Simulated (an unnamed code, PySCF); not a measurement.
# Timings for C2H9NOSi2: r²SCAN and more

C2H9NOSi2 (SMILES CN=C[SiH2]O[SiH3]) has 15 atoms, and is taken here as neutral and with spin multiplicity 1.

Neighbour distances include: Si–O 1.62 Å, Si–C 1.91 Å, C–N 1.26 to 1.42 Å, Si–H 1.46 Å. Single points, run with the unnamed code. Hardware for each run: 4 threads of an Arm Neoverse V1.
- r²SCAN-D4 (def2-SVP, 137 functions; no search from other starts): 1.8 s; energy −790.10379 hartree
- HF (STO-3G, 47 functions): 0.18 s; energy −778.83381 hartree

No ratio is drawn from the two times, since the runs differ in settings.

Neighbour distances include: Si–O 1.62 Å, Si–C 1.91 Å, C–N 1.26 to 1.42 Å, Si–H 1.46 Å. NMR calculation with field gradients, computed with PySCF 2.14.0 (with in-house routines). Settings: pcSseg-1 (161 functions); density fitting; PBE0. Result: mean C shielding 70.1 ppm, mean H shielding 26.49 ppm, HOMO–LUMO gap 6.00 eV.

The r²SCAN-D4/def2-SVP run was launched with `dft run input.yaml --threads 4 --pin off --max-ram 7830MiB --events-out events.jsonl --progress --plain --runs-dir runs`.

Times are wall-clock times, each measured once on a host shared with other jobs, which makes it rough. The times of the unnamed code are those of a development build of December 2026. Unless noted, its times include a search for a lower state from other starts. The results hold for the settings shown, and need not be converged.
